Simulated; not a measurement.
# The cost of calculations on CH3F2In

CH3F2In (SMILES F[CH](F)[InH2]) has 7 atoms, and is taken here as neutral and with spin multiplicity 1. A run at the CCSD(T)/def2-TZVPP level (185 basis functions) needed 95 s, on 2 threads of an Arm Neoverse V2.

Neighbour distances: In–C 2.22 Å, C–F 1.37 Å, In–H 1.72 Å, C–H 1.10 Å. Single points, run with an electronic-structure code. Settings: core potential. Each run used 2 threads of an Arm Neoverse V2.

| Method | Basis | Energy (hartree) | Correlation energy (hartree) | HOMO–LUMO gap (eV) | Dipole (D) | Wall time | Notes |
| --- | --- | --- | --- | --- | --- | --- | --- |
| BLYP-D4 | def2-TZVPP (185 functions) | −429.71626 | – | 3.21 | – | 1.9 s |  |
| revPBE-D4 | def2-TZVPP (185 functions) | −429.76834 | – | 3.33 | – | 1.8 s |  |
| B97M-V | def2-TZVPP (185 functions) | −429.71486 | – | 3.61 | – | 9.0 s |  |
| r²SCAN-D4 | def2-TZVPP (185 functions) | −429.74936 | – | 3.81 | 1.82 | 3.9 s | also forces |
| CAM-B3LYP-D4 | def2-TZVPP (185 functions) | −429.70199 | – | 7.52 | – | 3.0 s |  |
| HSE06-D4 | def2-TZVPP (185 functions) | −429.53620 | – | 4.59 | – | 2.8 s |  |
| PBE0-D4 | def2-TZVPP (185 functions) | −429.54812 | – | 5.35 | – | 2.5 s |  |
| B2PLYP | def2-TZVPP (185 functions) | −429.42506 | – | – | – | 4.5 s | 7 frozen orbitals |
| MP2 | def2-QZVPP (343 functions) | −428.96542 | −1.20270 | – | – | 13 s | 7 frozen orbitals |
| RPA@PBE | def2-TZVPP (185 functions) | −429.13669 | −1.44984 | – | – | 5.5 s | 7 frozen orbitals |
| CCSD(T) | def2-TZVPP (185 functions) | −428.75000 | −0.99915 | – | – | 95 s | 7 frozen orbitals |

At the same numerical settings on the same kind of machine, B2PLYP/def2-TZVPP took about 2.3 times as long as BLYP-D4/def2-TZVPP, RPA@PBE/def2-TZVPP about 2.8 times and CCSD(T)/def2-TZVPP about 48 times. No ratio to BLYP-D4/def2-TZVPP is drawn for r²SCAN-D4/def2-TZVPP or MP2/def2-QZVPP, since the runs differ in settings.

The CCSD(T)/def2-TZVPP run was launched with `dft run in.yaml --threads 2 --pin off --events-out ev --progress --plain --max-ram 4352MiB`.

Times are wall-clock times, each measured once on a shared host, where other jobs can slow it. The times of the program are those of a development build of December 2026. Unless noted, its times include a search for a lower state from other starts. The results hold for the settings shown, and need not be converged.
